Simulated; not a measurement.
# What HF and r²SCAN cost for C3H9NSi

C3H9NSi (SMILES CN1CC[SiH2]1) has 14 atoms, and is taken here as neutral and with spin multiplicity 1. A run at the r²SCAN-D4/def2-SVP level (119 basis functions) took 2.4 s, on 2 threads of an Intel Xeon at 2.7 GHz. Every run below took under ten seconds.

Neighbour distances include: Si–N 1.72 Å, Si–C 1.91 Å, C–N 1.43 to 1.45 Å, C–C 1.53 Å. Single points, computed with an electronic-structure code. Each one ran with 2 threads of an Intel Xeon at 2.7 GHz.
- r²SCAN-D4 (def2-SVP, 119 functions; no search from other starts): 2.4 s; energy −463.60852 hartree
- HF (STO-3G, 38 functions): 0.37 s; energy −456.80598 hartree

No ratio is drawn from the two times, since the runs differ in settings.

The r²SCAN-D4/def2-SVP run was launched with `dft run input.yaml --threads 2 --pin off --max-ram 4350MiB --events-out events.jsonl --progress --plain --runs-dir runs`.

Each time is the wall time of a single run on a shared host, where other jobs can slow it. The times of the program are those of a development build of December 2026. Unless noted, its times include a search for a lower state from other starts. The results hold for the settings shown, and need not be converged.
